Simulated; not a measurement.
# H2S2O at 6 levels of theory: results, times and hardware

H2S2O (SMILES SOS) has 5 atoms, and is taken here as neutral and with spin multiplicity 1. A run at the CCSD(T)/def2-TZVPP level (143 basis functions) needed 14 s, on 2 threads of an Intel Xeon Platinum 8259CL (Cascade Lake). Every run below took under a minute.

Neighbour distances: S–O 1.67 Å, S–H 1.35 Å. Single points, run with an electronic-structure code. Settings: def2-TZVPP (143 functions). Each one ran with 2 threads of an Intel Xeon Platinum 8259CL (Cascade Lake).

| Method | Energy (hartree) | Correlation energy (hartree) | HOMO–LUMO gap (eV) | Wall time | Notes |
| --- | --- | --- | --- | --- | --- |
| PBE-D4 | −872.39598 | – | – | 1.3 s |  |
| r²SCAN-D4 | −872.71465 | – | – | 2.2 s |  |
| B3LYP-D4 | −872.85018 | – | – | 1.8 s |  |
| PBE0-D4 | −872.45126 | – | 5.37 | 1.6 s |  |
| ωB97M-V | −872.74226 | – | – | 4.7 s |  |
| CCSD(T) | −871.73287 | −0.65347 | – | 14 s | 11 frozen orbitals |

At the same numerical settings on the same kind of machine, r²SCAN-D4 took about 1.7 times as long as PBE-D4, ωB97M-V about 3.6 times and CCSD(T) about 11 times.

The CCSD(T) run was launched with `dft run in.yaml --threads 2 --pin off --events-out ev --progress --plain --max-ram 4352MiB`.

Times are wall-clock times, each measured once on a shared host, where other jobs can slow it. The times of the program are those of a development build of December 2026. Unless noted, its times include a search for a lower state from other starts. Results belong to these settings; their convergence is not shown here.
